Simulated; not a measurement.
Mg2ZnO3: results and run times by method

The system is a crystal of composition Mg2ZnO3. A run at the r²SCAN level (6 atoms, 10×10×10 k mesh) took 15 s, on 1 thread of an Intel Xeon 6975P-C (Granite Rapids), building on an earlier run. Every run below took under five minutes.

Cell: 6 atoms, space group Immm, edges of 5.240 Å, angles of 146.4°, 131.8° and 60°, 9.80 Å³ per atom. Single points with analysis of states, run with an electronic-structure code. Settings: a 10×10×10 k mesh; no spin polarisation; started from an earlier run. Each one ran with 1 thread of an Intel Xeon 6975P-C (Granite Rapids).

Method  Basis        Gap (eV)  Wall time
PBE     PAW, 420 eV  2.70      9.3 s
r²SCAN  PAW, 500 eV  3.40      15 s

No cost ratio is given, since the runs differ in settings.

Starting cell: 6 atoms, space group Immm, edges of 6.505 Å, angles of 154.1°, 148.3° and 41.4°, 10.51 Å³ per atom. Relaxation of cell and atoms, run with an electronic-structure code. Settings: plane waves to 500 eV with PAW; a 10×10×10 k mesh; no spin polarisation. r²SCAN+rVV10 took 93 s on 2 threads of an Arm Neoverse V2. Result: relaxed volume 10.39 Å³/atom, gap 1.89 eV.

The r²SCAN run was launched with:
    dft run input.yaml --threads 1 --pin off --max-ram 2560MiB --backend cpu --events-out ev --progress --plain --runs-dir out

Times are wall-clock times, each measured once on a host shared with other jobs, which makes it rough. The times of the program are those of a development build of December 2026. Gaps are read on the k mesh, which can miss the band edges. Results belong to these settings; their convergence is not shown here.
